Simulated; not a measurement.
# What PBE and HSE06 cost for SnS2

The system is a crystal of composition SnS2. A run at the HSE06 level (6 atoms, 2×2×4 k mesh) finished in 13 s, on 4 threads of an Arm Neoverse V2. Every run below took under a minute.

Cell: 6 atoms, space group P4_2/mnm, edges of 6.109, 6.109 and 3.776 Å, angles of 90°, 23.49 Å³ per atom. Single points with forces and stress, computed with an electronic-structure code. Settings: no spin polarisation.

| Method | Basis | k mesh | Gap (eV) | Pressure (GPa) | Largest force (eV/Å) | Wall time | Hardware | Notes |
| --- | --- | --- | --- | --- | --- | --- | --- | --- |
| PBE | PAW, 420 eV | 4×4×6 | 0.22 | 2.4 | 0.100 | 2.3 s | 4 threads, Arm Neoverse V2 | also fields on a grid |
| r²SCAN | PAW, 500 eV | 4×4×6 | 0.22 | 0.0 | 0.005 | 9.4 s | 2 threads, Arm Neoverse V1 |  |
| HSE06 | PAW, 420 eV | 2×2×4 | 0.57 | −0.3 | 0.027 | 13 s | 4 threads, Arm Neoverse V2 | also fields on a grid |
| HSE06 | PAW, 420 eV | 2×2×4 | 0.57 | −0.3 | 0.027 | 42 s | 1 × NVIDIA H100 + 2 threads, AMD EPYC 7R13 (Zen 3) | also bands on a path |

No ratio to PBE is drawn for r²SCAN, HSE06 (CPU) or HSE06 (GPU), since the runs differ in hardware or settings.

Starting cell: 6 atoms, space group P4_2/mnm, edges of 6.203, 6.203 and 3.801 Å, angles of 90°, 24.38 Å³ per atom. Relaxations of cell and atoms, computed with an electronic-structure code. Settings: a 4×4×6 k mesh; no spin polarisation. Hardware for each run: 2 threads of an AMD EPYC 7R13 (Zen 3).

| Method | Basis | Relaxed volume (Å³/atom) | Gap (eV) | Wall time | Notes |
| --- | --- | --- | --- | --- | --- |
| LDA | PAW, 420 eV | 22.68 | 0.21 | 13 s | also fields on a grid |
| r²SCAN | PAW, 500 eV | 23.49 | 0.22 | 26 s |  |

No ratio is drawn from the two times, since the runs differ in settings.

The HSE06 (CPU) run was launched with `dft run input.yaml --threads 4 --pin off --max-ram 4608MiB --backend cpu --events-out ev --progress --plain --runs-dir out`.

Each time is the wall time of a single run on a shared host, where other jobs can slow it. Other jobs may have used the GPU too. The times of the program are those of a development build of December 2026. Gaps are read on the k mesh, which can miss the band edges. Results belong to these settings; their convergence is not shown here.
